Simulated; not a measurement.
# Li31SiF32: results and run times by method

The system is a supercell of composition Li31SiF32 with a charge of +1 per cell. A run at the HSE06 level (64 atoms, 1×1×1 shifted k mesh) finished in 75 s, on 7 threads of an Arm Neoverse V2. Every run below took under five minutes.

Starting cell: 64 atoms, edges of 8.015 Å, angles of 90°, 8.05 Å³ per atom. Relaxation of the atoms, run with an electronic-structure code. Further output: populations. Settings: plane waves to 420 eV with PAW; a 1×1×1 shifted k mesh; no spin polarisation; symmetry off. PBEsol took 32 s on 7 threads of an Arm Neoverse V2. Result: gap 4.55 eV.

Cell: 64 atoms, edges of 8.015 Å, angles of 90°, 8.05 Å³ per atom. Its atoms' positions may differ from those above. Single point with forces, populations and analysis of states, run with an electronic-structure code. Settings: plane waves to 420 eV with PAW; a 1×1×1 shifted k mesh; no spin polarisation; symmetry off. HSE06 took 75 s on 7 threads of an Arm Neoverse V2. Result: gap 6.00 eV, largest force 0.451 eV/Å.

The HSE06 run was launched with `dft run in.yaml --threads 7 --pin off --max-ram 13300MiB --runs-dir r --events-out ev --progress --plain`.

Times are wall-clock times, each measured once on a shared host, where other jobs can slow it. The program was a development build of December 2026, and later builds may differ in speed. Gaps lie between the cell's highest filled and lowest empty level on the k mesh. The 1×1×1 mesh is coarse, and a denser one would cost more. Results belong to these settings; their convergence is not shown here.
